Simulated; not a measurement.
# Timings for GeSiNH5O: HF and r²SCAN

GeSiNH5O (SMILES N[SiH-][O+]=[GeH2]) has 9 atoms, and is taken here as neutral and with spin multiplicity 1. A run at the r²SCAN-D4/def2-SVP level (103 basis functions) needed 1.4 s, on 2 threads of an Arm Neoverse V2. Every run below took under ten seconds.

Neighbour distances include: Ge–O 2.30 Å, Si–O 1.53 Å, Si–N 1.69 Å, Ge–H 1.65 to 1.70 Å. Single points, run with an electronic-structure code. Each run used 2 threads of an Arm Neoverse V2.
- r²SCAN-D4 (def2-SVP, 103 functions; no search from other starts): 1.4 s; energy −2498.93303 hartree
- HF (STO-3G, 42 functions): 0.16 s; energy −2467.72244 hartree

No cost ratio is given, since the runs differ in settings.

The r²SCAN-D4/def2-SVP run was launched with `dft run input.yaml --threads 2 --pin off --max-ram 4350MiB --events-out events.jsonl --progress --plain --runs-dir runs`.

Times are wall-clock times, each measured once on a shared host, where other jobs can slow it. The program was a development build of December 2026, and later builds may differ in speed. Unless noted, its times include a search for a lower state from other starts. The results hold for the settings shown, and need not be converged.
